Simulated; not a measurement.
# What r²SCAN and PBE0 cost for COSeZn

COSeZn has 4 atoms, and is taken here as neutral and with spin multiplicity 3, which need not be its ground state. A run at the PBE0/def2-TZVPD level (185 basis functions) finished in 30 s, on 2 threads of an Arm Neoverse V2. Every run below took under a minute.

Neighbour distances: Zn–Se 2.58 Å, Zn–C 2.18 Å, C–O 1.14 Å. Single points, run with an electronic-structure code. Settings: unrestricted. Each one ran with 2 threads of an Arm Neoverse V2.
- r²SCAN-D4 (def2-SVP, 91 functions; no search from other starts): 7.8 s; energy −4293.50320 hartree
- HF (STO-3G, 46 functions): 16 s; energy −4242.24600 hartree

No ratio is drawn from the two times, since the runs differ in settings. ⟨S²⟩ of the unrestricted determinant reaches 2.96, against 2.00 for a pure spin state.

Another geometry was used too. Neighbour distances: Zn–Se 2.13 Å, Zn–C 1.92 Å, C–O 1.14 Å. Single point, computed with an electronic-structure code. Settings: def2-TZVPD (185 functions); unrestricted. PBE0 took 30 s on 2 threads of an Arm Neoverse V2. Result: energy −4293.60969 hartree.

The PBE0/def2-TZVPD run was launched with `dft run input.yaml --threads 2 --pin off --max-ram 4350MiB --events-out events.jsonl --progress --plain --runs-dir runs`.

Each time is the wall time of a single run on a host shared with other jobs, which makes it rough. The program was a development build of December 2026, and later builds may differ in speed. Unless noted, its times include a search for a lower state from other starts. The results hold for the settings shown, and need not be converged.
